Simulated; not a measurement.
# Li2Al4: results and run times by method

Li2Al4 has 6 atoms, and is taken here as neutral and with spin multiplicity 3, which need not be its ground state. A run at the PBE0-D4/def2-TZVP level (176 basis functions) took 21 s, on 4 threads of an AMD EPYC 7B13 (Zen 3).

Neighbour distances: Al–Al 2.51 to 2.63 Å, Li–Al 2.71 to 3.02 Å. Single points, computed with an electronic-structure code. Settings: def2-TZVP (176 functions); unrestricted; no search from other starts. Hardware for each run: 4 threads of an AMD EPYC 7B13 (Zen 3).

| Method | Energy (hartree) | Wall time | Notes |
| --- | --- | --- | --- |
| PBE-D4 | −984.19044 | 12 s | started from an earlier run |
| r²SCAN-D4 | −984.63744 | 27 s | started from an earlier run |
| PBE0-D4 | −984.26957 | 21 s |  |

No ratio to PBE-D4 is drawn for r²SCAN-D4 or PBE0-D4, because of different settings or a start from an earlier run.

The PBE0-D4 run was launched with `dft run in.yaml --threads 4 --pin off --events-out ev --progress --plain --max-ram 3916MiB`.

Times are wall-clock times, each measured once on a shared host, where other jobs can slow it. The program was a development build of December 2026, and later builds may differ in speed. Results belong to these settings; their convergence is not shown here.
